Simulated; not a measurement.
Timings for In2H4O2F2: HF and r²SCAN

In2H4O2F2 has 10 atoms, and is taken here as neutral and with spin multiplicity 1. A run at the r²SCAN-D4/def2-SVP level (128 basis functions) finished in 2.9 s, on 2 threads of an Arm Neoverse V2. Every run below took under ten seconds.

Neighbour distances: In–F 1.96 to 2.35 Å, In–O 2.06 to 2.40 Å, In–H 1.64 Å, O–H 0.96 to 0.97 Å. Single points, run with an electronic-structure code. Hardware for each run: 2 threads of an Arm Neoverse V2.

Method     Basis                     Energy (hartree)  HOMO–LUMO gap (eV)  Wall time  Notes
r²SCAN-D4  def2-SVP (128 functions)  −732.66145        4.56                2.9 s      no search from other starts; core potential
HF         STO-3G (78 functions)     −11711.86260      –                   1.3 s

No ratio is drawn from the two times, since the runs differ in settings.

The r²SCAN-D4/def2-SVP run was launched with:
    dft run input.yaml --threads 2 --pin off --max-ram 6090MiB --events-out events.jsonl --progress --plain --runs-dir runs

Times are wall-clock times, each measured once on a host shared with other jobs, which makes it rough. The program was a development build of December 2026, and later builds may differ in speed. Unless noted, its times include a search for a lower state from other starts. Results belong to these settings; their convergence is not shown here.
